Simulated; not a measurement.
Timings for Nb2Se4: PBE, MP2 and more

Nb2Se4 has 6 atoms, and is taken here as neutral and with spin multiplicity 3, which need not be its ground state. A run at the MP2/def2-TZVP level (272 basis functions) finished in 3.0 min, on 4 threads of an Arm Neoverse V1, building on an earlier run. Every run below took under five minutes.

Neighbour distances: Nb–Nb 2.68 Å, Nb–Se 2.30 to 2.52 Å. Single points, computed with an electronic-structure code. Settings: unrestricted; no search from other starts. Hardware for each run: 4 threads of an Arm Neoverse V1.

Method      Basis                      Energy (hartree)  Correlation energy (hartree)  Wall time  Notes
PBE-D4      def2-TZVP (272 functions)  −9719.07339       –                             38 s       core potential; started from an earlier run
r²SCAN-D4   def2-TZVP (272 functions)  −9720.46650       –                             1.7 min    core potential; started from an earlier run
HF          STO-3G (126 functions)     −16926.64738      –                             21 s
PBE0-D4     def2-TZVP (272 functions)  −9719.28298       –                             62 s       core potential; started from an earlier run
r²SCANh-D4  def2-TZVP (272 functions)  −9720.40866       –                             69 s       core potential; started from an earlier run
MP2         def2-TZVP (272 functions)  −9714.19991       −1.86626                      3.0 min    36 frozen orbitals; core potential; started from an earlier run

No ratio to PBE-D4/def2-TZVP is drawn for the higher levels, because of a start from an earlier run. ⟨S²⟩ of the unrestricted determinant reaches 2.45, against 2.00 for a pure spin state.

The MP2/def2-TZVP run was launched with:
    dft run in.yaml --threads 4 --pin off --events-out ev --progress --plain --max-ram 4787MiB

Each time is the wall time of a single run on a host shared with other jobs, which makes it rough. The program was a development build of December 2026, and later builds may differ in speed. Results belong to these settings; their convergence is not shown here.
